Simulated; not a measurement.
C6H14Si at 7 levels of theory: results, times and hardware

C6H14Si has 21 atoms, and is taken here with a charge of +1 and with spin multiplicity 2. A run at the MP2/def2-QZVPP level (832 basis functions) finished in 23 s, on one NVIDIA H100 GPU and 2 threads of an AMD EPYC 7R13 (Zen 3). Every run below took under a minute.

Neighbour distances: Si–C 1.91 Å, C–C 1.52 to 1.54 Å, C–H 1.09 to 1.11 Å. Single points, run with an electronic-structure code. Settings: unrestricted. Each run used one NVIDIA H100 GPU and 2 threads of an AMD EPYC 7R13 (Zen 3).

Method     Basis                       Energy (hartree)  Correlation energy (hartree)  Wall time  Notes
PBE-D4     def2-TZVPP (424 functions)  −525.84956        –                             9.0 s
r²SCAN-D4  def2-TZVPP (424 functions)  −526.14767        –                             10 s
B3LYP-D4   def2-TZVPP (424 functions)  −526.38079        –                             8.0 s
PBE0-D4    def2-TZVPP (424 functions)  −525.91810        –                             9.0 s
ωB97M-V    def2-TZVPP (424 functions)  −526.15607        –                             23 s
B2PLYP     def2-TZVPP (424 functions)  −525.96430        –                             21 s       11 frozen orbitals
MP2        def2-TZVPP (424 functions)  −525.21123        −1.13364                      11 s       11 frozen orbitals
MP2        def2-QZVPP (832 functions)  −525.30179        −1.20455                      23 s       11 frozen orbitals

No ratio to PBE-D4/def2-TZVPP is drawn for the higher levels, because of different settings or searches for a lower state.

The MP2/def2-QZVPP run was launched with:
    dft run in.yaml --threads 2 --pin off --events-out ev --progress --plain --max-ram 20480MiB --backend cuda --devices 0, --max-vram 18GiB

Times are wall-clock times, each measured once on a host shared with other jobs, which makes it rough. Other jobs may have used the GPU too. The times of the program are those of a development build of December 2026. Unless noted, its times include a search for a lower state from other starts. The results hold for the settings shown, and need not be converged.
